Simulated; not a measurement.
# Timings for Si8HO15: PBE, HSE06 and more

The system is a supercell of composition Si8HO15 with a charge of +1 per cell. A run at the HSE06 level (24 atoms, 1×1×1 shifted k mesh) finished in 5.4 s, on 8 threads of an Intel Xeon 6975P-C (Granite Rapids), building on an earlier run.

Cell: 24 atoms, edges of 8.726, 8.726 and 7.186 Å, angles of 65.7°, 65.7° and 48.6°, 15.27 Å³ per atom. Single points with forces, run with an electronic-structure code. Settings: a 1×1×1 shifted k mesh; no spin polarisation. Each run used 8 threads of an Intel Xeon 6975P-C (Granite Rapids).

| Method | Basis | Gap (eV) | Largest force (eV/Å) | Wall time | Notes |
| --- | --- | --- | --- | --- | --- |
| PBE | PAW (an earlier set), 550 eV | 4.85 | 0.016 | 1.1 s |  |
| r²SCAN | PAW (an earlier set), 500 eV | 5.53 | 0.341 | 1.5 s |  |
| HSE06 | PAW (an earlier set), 420 eV | 6.70 | 0.410 | 5.4 s | started from an earlier run; also populations and analysis of states |

No ratio to PBE is drawn for r²SCAN or HSE06, since the runs differ in settings.

The HSE06 run was launched with `dft run input.yaml --threads 8 --pin off --max-ram 18841MiB --backend cpu --events-out ev --progress --plain --runs-dir out`.

Each time is the wall time of a single run on a shared host, where other jobs can slow it. The times of the program are those of a development build of December 2026. Gaps lie between the cell's highest filled and lowest empty level on the k mesh. The 1×1×1 mesh is coarse, and a denser one would cost more. Results belong to these settings; their convergence is not shown here.
